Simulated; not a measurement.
# IrCl3: results and run times by method

The system is a crystal of composition IrCl3. A run at the HSE06 level (8 atoms, 4×4×4 k mesh) took 2.8 min, on 4 threads of an Arm Neoverse V1.

Cell: 8 atoms, space group C2/m, edges of 6.032, 6.032 and 5.939 Å, angles of 99.2°, 99.2° and 120°, 22.14 Å³ per atom. Single points with forces, stress and bands on a path, computed with an electronic-structure code. Settings: no spin polarisation.

| Method | Basis | k mesh | Gap (eV) | Pressure (GPa) | Largest force (eV/Å) | Wall time | Hardware | Notes |
| --- | --- | --- | --- | --- | --- | --- | --- | --- |
| PBE | PAW, 420 eV | 6×6×4 | 1.81 | 2.7 | 0.027 | 9.2 s | 4 threads, Arm Neoverse V1 | also fields on a grid |
| r²SCAN | PAW, 500 eV | 6×6×4 | 2.19 | 1.1 | 0.023 | 16 s | 4 threads, Arm Neoverse V1 | also fields on a grid |
| HF | PAW, 420 eV | 4×4×4 | 11.91 | 7.1 | 0.485 | 5.9 min | 4 threads, Intel Xeon Platinum 8259CL (Cascade Lake) |  |
| HSE06 | PAW, 420 eV | 4×4×4 | 3.35 | 0.4 | 0.263 | 2.8 min | 4 threads, Arm Neoverse V1 |  |
| PBE0 | PAW, 420 eV | 4×4×4 | 4.12 | 0.5 | 0.244 | 2.9 min | 4 threads, Arm Neoverse V1 |  |

No ratio to PBE is drawn for r²SCAN, HSE06 or PBE0, since the runs differ in settings.

Starting cell: 8 atoms, space group C2/m, edges of 6.082, 6.082 and 6.117 Å, angles of 99.1°, 99.1° and 120°, 23.24 Å³ per atom. Relaxations of cell and atoms, computed with an electronic-structure code. Settings: a 6×6×6 k mesh; no spin polarisation.

| Method | Basis | Relaxed volume (Å³/atom) | Gap (eV) | Wall time | Hardware | Notes |
| --- | --- | --- | --- | --- | --- | --- |
| PBE | PAW, 420 eV | 27.00 | 1.84 | 2.9 min | 4 threads, Intel Xeon Platinum 8259CL (Cascade Lake) | also fields on a grid |
| r²SCAN | PAW, 500 eV | 23.54 | 2.20 | 94 s | 4 threads, Arm Neoverse V1 |  |

No ratio is drawn from the two times, since the runs differ in hardware and settings.

The HSE06 run was launched with `dft run input.yaml --threads 4 --pin off --max-ram 5529MiB --backend cpu --events-out ev --progress --plain --runs-dir out`.

Each time is the wall time of a single run on a host shared with other jobs, which makes it rough. The program was a development build of December 2026, and later builds may differ in speed. Gaps are read on the k mesh, which can miss the band edges. Results belong to these settings; their convergence is not shown here.
